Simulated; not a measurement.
# The cost of calculations on CH6GaInSi

CH6GaInSi has 10 atoms, and is taken here as neutral and with spin multiplicity 1. A run at the r²SCAN-D4/def2-SVP level (120 basis functions) took 3.3 s, on 2 threads of an Intel Xeon Platinum 8375C (Ice Lake). Every run below took under ten seconds.

Neighbour distances: Si–C 1.94 Å, Si–H 1.51 Å, C–H 1.09 to 1.10 Å. No bond of normal length joins its 5 pieces, which come within 2.34 Å. Single points, run with an electronic-structure code. Each one ran with 2 threads of an Intel Xeon Platinum 8375C (Ice Lake).

| Method | Basis | Energy (hartree) | HOMO–LUMO gap (eV) | Wall time | Notes |
| --- | --- | --- | --- | --- | --- |
| r²SCAN-D4 | def2-SVP (120 functions) | −2445.73137 | 2.26 | 3.3 s | no search from other starts; core potential |
| HF | STO-3G (65 functions) | −7909.90779 | – | 6.0 s |  |

No cost ratio is given, since the runs differ in settings.

The r²SCAN-D4/def2-SVP run was launched with `dft run input.yaml --threads 2 --pin off --max-ram 4350MiB --events-out events.jsonl --progress --plain --runs-dir runs`.

Times are wall-clock times, each measured once on a host shared with other jobs, which makes it rough. The program was a development build of December 2026, and later builds may differ in speed. Unless noted, its times include a search for a lower state from other starts. The results hold for the settings shown, and need not be converged.
